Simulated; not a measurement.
# How long does HSE06 take for Sn3GeTe4?

The system is a crystal of composition Sn3GeTe4. A run at the HSE06 level (8 atoms, 4×4×4 k mesh) finished in 7.7 min, on 4 threads of an Arm Neoverse V1. Every run below took under ten minutes.

Cell: 8 atoms, space group R-3m, edges of 14.739 Å, angles of 17.3°, 30.86 Å³ per atom. Single points with forces, stress and bands on a path, computed with an electronic-structure code. Settings: no spin polarisation. Each run used 4 threads of an Arm Neoverse V1.
- PBE (plane waves to 420 eV with PAW; 6×6×6 mesh): 16 s; gap 0.05 eV, pressure 0.8 GPa, largest force 0.045 eV/Å
- r²SCAN (plane waves to 500 eV with PAW; 6×6×6 mesh): 22 s; gap 0.16 eV, pressure 0.0 GPa, largest force 0.000 eV/Å
- HSE06 (plane waves to 420 eV with PAW; 4×4×4 mesh; also fields on a grid): 7.7 min; gap 0.27 eV, pressure −0.3 GPa, largest force 0.035 eV/Å

No ratio to PBE is drawn for r²SCAN or HSE06, since the runs differ in settings.

Starting cell: 8 atoms, space group R-3m, edges of 14.841 Å, angles of 17.3°, 31.43 Å³ per atom. Relaxation of cell and atoms, run with an electronic-structure code. Settings: plane waves to 500 eV with PAW; a 6×6×6 k mesh; no spin polarisation. r²SCAN took 85 s on 4 threads of an Arm Neoverse V1. Result: relaxed volume 30.86 Å³/atom, gap 0.16 eV.

The HSE06 run was launched with `dft run input.yaml --threads 4 --pin off --max-ram 5529MiB --backend cpu --events-out ev --progress --plain --runs-dir out`.

Each time is the wall time of a single run on a host shared with other jobs, which makes it rough. The times of the program are those of a development build of December 2026. Gaps are read on the k mesh, which can miss the band edges. Results belong to these settings; their convergence is not shown here.
